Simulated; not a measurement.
# What PBE and CCSD(T) cost for Sn3S3

Sn3S3 has 6 atoms, and is taken here as neutral and with spin multiplicity 1. A run at the CCSD(T)/def2-SVP level (132 basis functions) finished in 30 s, on 4 threads of an Arm Neoverse V1, building on an earlier run.

Neighbour distances: Sn–S 2.46 to 2.47 Å. Single points, run with an electronic-structure code. Settings: no search from other starts; core potential; started from an earlier run. Each one ran with 4 threads of an Arm Neoverse V1.

| Method | Basis | Energy (hartree) | Correlation energy (hartree) | HOMO–LUMO gap (eV) | Dipole (D) | Wall time | Notes |
| --- | --- | --- | --- | --- | --- | --- | --- |
| PBE-D4 | def2-TZVP (261 functions) | −1837.27938 | – | 2.31 | 0.34 | 4.9 s | also forces |
| r²SCAN-D4 | def2-TZVP (261 functions) | −1837.92773 | – | 2.55 | – | 11 s |  |
| HF | def2-TZVP (261 functions) | −1832.90656 | – | 8.13 | – | 8.5 s |  |
| LC-ωPBE | def2-TZVP (261 functions) | −1837.44657 | – | 7.76 | – | 7.5 s |  |
| PBE0-D4 | def2-TZVP (261 functions) | −1837.37688 | – | 3.75 | – | 12 s |  |
| CCSD(T) | def2-SVP (132 functions) | −1833.19489 | −0.72157 | – | – | 30 s | 27 frozen orbitals |

No ratio to PBE-D4/def2-TZVP is drawn for the higher levels, since the runs differ in settings.

The CCSD(T)/def2-SVP run was launched with `dft run in.yaml --threads 4 --pin off --events-out ev --progress --plain --max-ram 4787MiB`.

Times are wall-clock times, each measured once on a shared host, where other jobs can slow it. The times of the program are those of a development build of December 2026. Results belong to these settings; their convergence is not shown here.
